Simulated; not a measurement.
# Timings for C2H3FLi: PBE0, CCSD(T) and more

C2H3FLi (SMILES [LiH-][CH]=CF) has 7 atoms, and is taken here with a charge of −1 and with spin multiplicity 1. A run at the CCSD(T)/def2-SVPD level (99 basis functions) needed 9.0 s, on 1 thread of an Arm Neoverse V2. Every run below took under ten seconds.

Neighbour distances include: C–F 1.41 Å, C–C 1.33 Å, Li–C 2.08 Å, C–H 1.10 to 1.11 Å. Single points, computed with an electronic-structure code. Each run used 1 thread of an Arm Neoverse V2.

| Method | Basis | Energy (hartree) | Correlation energy (hartree) | HOMO–LUMO gap (eV) | Wall time | Notes |
| --- | --- | --- | --- | --- | --- | --- |
| PBE0 | def2-TZVPD (158 functions) | −185.20563 | – | 4.50 | 4.5 s | also forces |
| MP2 | def2-TZVPPD (187 functions) | −185.03264 | −0.64677 | – | 3.6 s | 3 frozen orbitals |
| CCSD(T) | def2-SVPD (99 functions) | −184.73365 | −0.55796 | – | 9.0 s | 3 frozen orbitals |

No ratio to PBE0/def2-TZVPD is drawn for MP2/def2-TZVPPD or CCSD(T)/def2-SVPD, since the runs differ in settings.

The CCSD(T)/def2-SVPD run was launched with `dft run input.yaml --threads 1 --pin off --max-ram 2610MiB --events-out events.jsonl --progress --plain --runs-dir runs`.

Each time is the wall time of a single run on a host shared with other jobs, which makes it rough. The program was a development build of December 2026, and later builds may differ in speed. Unless noted, its times include a search for a lower state from other starts. Results belong to these settings; their convergence is not shown here.
